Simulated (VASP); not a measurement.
# CoO at 2 levels of theory: results, times and hardware

The system is a periodic cell of composition CoO. A run at the G₀W₀@HSE06 level (4 atoms, 3×2×2 k mesh) finished in 13 min in VASP, with 4 MPI ranks on an Intel Xeon 6975P-C (Granite Rapids).

Cell: 4 atoms, edges of 3.081, 4.201 and 4.214 Å, angles of 90°, 133.1° and 90°, 9.96 Å³ per atom. Single points with populations, computed with VASP 6.6.1. Settings: spin-polarised.

| Method | Basis | k mesh | Gap (eV) | Pressure (GPa) | Largest force (eV/Å) | Net moment (μB) | Wall time | Hardware | Notes |
| --- | --- | --- | --- | --- | --- | --- | --- | --- | --- |
| PBE | PAW (Co, O), 520 eV | 12×6×9 | none | −5.9 | 0.030 | 5.81 | 5.5 min | 1 MPI rank, Intel Xeon 6975P-C (Granite Rapids) | also forces and stress |
| G₀W₀@HSE06 | PAW (Co_GW, O_GW), 500 eV | 3×2×2 | 3.16 | – | – | – | 13 min | 4 MPI ranks, Intel Xeon 6975P-C (Granite Rapids) | 120 bands; screening to 130 eV; PRECFOCK = Fast |

No ratio is drawn from the two times, since the runs differ in hardware and settings. The 3.16 eV of G₀W₀@HSE06 is a quasiparticle gap; its starting point has 2.77 eV. Of the 13 min for G₀W₀@HSE06, the GW step itself took 23 s. A busy host probably lengthened the runs of PBE and G₀W₀@HSE06.

Each step of the G₀W₀@HSE06 run was launched with `mpirun -np 4 vasp_std > vasp.out`.

Times are wall-clock times, each measured once on a host shared with other jobs, which makes it rough. Gaps are read on the k mesh, which can miss the band edges. The 3×2×2 mesh is coarse, and a denser one would cost more. The results hold for the settings shown, and need not be converged.
